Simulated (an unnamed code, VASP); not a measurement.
# Al4Sb3N: results and run times by method

The system is a crystal of composition Al4Sb3N. A run at the HSE06 level (8 atoms, 4×4×2 k mesh) took 2.8 min in the unnamed code, on 4 threads of an Arm Neoverse V2.

Cell: 8 atoms, space group Cm, edges of 6.975, 6.975 and 7.066 Å, angles of 100.6°, 100.6° and 33.6°, 23.36 Å³ per atom. Single points with forces, stress and bands on a path, run with the unnamed code. Settings: no spin polarisation. Hardware for each run: 4 threads of an Arm Neoverse V2.

| Method | Basis | k mesh | Gap (eV) | Pressure (GPa) | Largest force (eV/Å) | Wall time |
| --- | --- | --- | --- | --- | --- | --- |
| PBE | PAW, 420 eV | 6×6×4 | none | 1.5 | 0.241 | 15 s |
| r²SCAN | PAW, 500 eV | 6×6×4 | none | 0.0 | 0.004 | 21 s |
| HSE06 | PAW, 420 eV | 4×4×2 | none | −0.4 | 0.163 | 2.8 min |

No ratio to PBE is drawn for r²SCAN or HSE06, since the runs differ in settings.

Starting cell: 8 atoms, space group Cm, edges of 7.019, 7.019 and 7.161 Å, angles of 100.3°, 100.3° and 33.3°, 23.79 Å³ per atom. Relaxation of cell and atoms, computed with VASP 6.6.1. Settings: plane waves to 660 eV with PAW (Al, N, Sb); a 6×6×4 k mesh; no spin polarisation; r²SCAN. Result: relaxed volume 23.39 Å³/atom, no gap.

r²SCAN includes a first relaxation with PBE.

The HSE06 run was launched with `dft run input.yaml --threads 4 --pin off --max-ram 6451MiB --backend cpu --events-out ev --progress --plain --runs-dir out`.

Each time is the wall time of a single run on a shared host, where other jobs can slow it. The times of the unnamed code are those of a development build of December 2026. The 4×4×2 mesh is coarse, and a denser one would cost more. The results hold for the settings shown, and need not be converged.
